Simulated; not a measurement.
# CH3AlO: results and run times by method

CH3AlO (SMILES O=[CH][AlH2]) has 6 atoms, and is taken here as neutral and with spin multiplicity 1. A geometry optimisation at the BHLYP/def2-SVP level (61 basis functions) finished in 13 s, on 1 thread of an Arm Neoverse V1. Every run below took under five minutes.

Neighbour distances at the start: Al–C 1.97 Å, C–O 1.27 Å, Al–H 1.59 to 1.63 Å, C–H 1.05 Å. Geometry optimisations, run with an electronic-structure code. Settings: def2-SVP (61 functions).
- BLYP-D4 (unrestricted): 1.7 min on 1 thread of an Intel Xeon at 2.5 GHz (Skylake/Cascade Lake); energy −357.33421 hartree, dipole 1.50 D
- PBE-D4: 15 s on 2 threads of an Arm Neoverse V2; energy −357.08492 hartree, dipole 1.53 D
- BHLYP: 13 s on 1 thread of an Arm Neoverse V1; energy −357.27909 hartree, dipole 2.15 D

No ratio to PBE-D4 is drawn for BHLYP, since the runs differ in hardware and settings.

The BHLYP run was launched with `dft run input.yaml --threads 1 --pin off --max-ram 2048MiB --backend cpu --events-out ev --progress --plain --runs-dir out`.

Times are wall-clock times, each measured once on a shared host, where other jobs can slow it. The times of the program are those of a development build of December 2026. Unless noted, its times include a search for a lower state from other starts. Results belong to these settings; their convergence is not shown here.
